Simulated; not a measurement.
# C6H9NSi: results and run times by method

C6H9NSi (SMILES C=Cc1cc[nH]c1[SiH3]) has 17 atoms, and is taken here as neutral and with spin multiplicity 1. A run at the CCSD(T)/def2-SVP level (161 basis functions) needed 97 s, on 2 threads of an Arm Neoverse V2.

Neighbour distances include: Si–C 1.86 Å, C–N 1.37 to 1.38 Å, C–C 1.34 to 1.46 Å, Si–H 1.49 Å. Single points, run with an electronic-structure code. Each run used 2 threads of an Arm Neoverse V2.

| Method | Basis | Energy (hartree) | Correlation energy (hartree) | Wall time | Notes |
| --- | --- | --- | --- | --- | --- |
| MP2 | def2-TZVPP (385 functions) | −577.20092 | −1.29042 | 28 s | 12 frozen orbitals |
| CCSD(T) | def2-SVP (161 functions) | −576.66259 | −1.16765 | 97 s | 12 frozen orbitals |

No cost ratio is given, since the runs differ in settings.

Another geometry was used too. Neighbour distances include: Si–C 1.87 Å, C–N 1.35 to 1.37 Å, C–C 1.33 to 1.45 Å, Si–H 1.46 to 1.47 Å. Single point, run with an electronic-structure code. Settings: def2-SVP (161 functions); no search from other starts. r²SCAN-D4 took 4.5 s on 2 threads of an Arm Neoverse V2. Result: energy −577.77120 hartree, HOMO–LUMO gap 4.09 eV.

The CCSD(T)/def2-SVP run was launched with `dft run input.yaml --threads 2 --pin off --max-ram 5220MiB --events-out events.jsonl --progress --plain --runs-dir runs`.

Each time is the wall time of a single run on a host shared with other jobs, which makes it rough. The program was a development build of December 2026, and later builds may differ in speed. Unless noted, its times include a search for a lower state from other starts. The results hold for the settings shown, and need not be converged.
